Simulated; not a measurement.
# Hf30B2O64: results and run times by method

The system is a supercell of composition Hf30B2O64. A run at the HSE06 level (96 atoms, 1×1×1 shifted k mesh) finished in 1.8 min, on one NVIDIA GB200 GPU and 8 threads of an Arm Neoverse V2.

Cell: 96 atoms, edges of 10.457, 10.035 and 10.083 Å, angles of 90°, 11.02 Å³ per atom. Single point with forces, populations and analysis of states, run with an electronic-structure code. Settings: plane waves to 420 eV with PAW; a 1×1×1 shifted k mesh; spin-polarised; symmetry off. HSE06 took 1.8 min on one NVIDIA GB200 GPU and 8 threads of an Arm Neoverse V2. Result: gap 2.03 eV, largest force 1.416 eV/Å, net moment 2.00 μB.

The forces show that the atoms are well away from equilibrium.

Starting cell: 96 atoms, edges of 10.457, 10.035 and 10.083 Å, angles of 90°, 11.02 Å³ per atom. Its atoms' positions may differ from those above. Relaxation of the atoms, computed with an electronic-structure code. Further output: populations. Settings: plane waves to 420 eV with PAW; a 1×1×1 shifted k mesh; no spin polarisation; symmetry off. PBEsol took 72 s on one NVIDIA H100 GPU and 4 threads of an AMD EPYC 7R13 (Zen 3). Result: gap 0.02 eV.

The HSE06 run was launched with `dft run in.yaml --threads 8 --pin off --max-ram 118750MiB --runs-dir r --events-out ev --progress --plain --backend cuda --devices 0, --max-vram 170GiB`.

Each time is the wall time of a single run on a host shared with other jobs, which makes it rough. Other jobs may have used the GPU too. The program was a development build of December 2026, and later builds may differ in speed. With spin, its times can include a search for a lower state. Gaps lie between the cell's highest filled and lowest empty level on the k mesh. The results hold for the settings shown, and need not be converged.
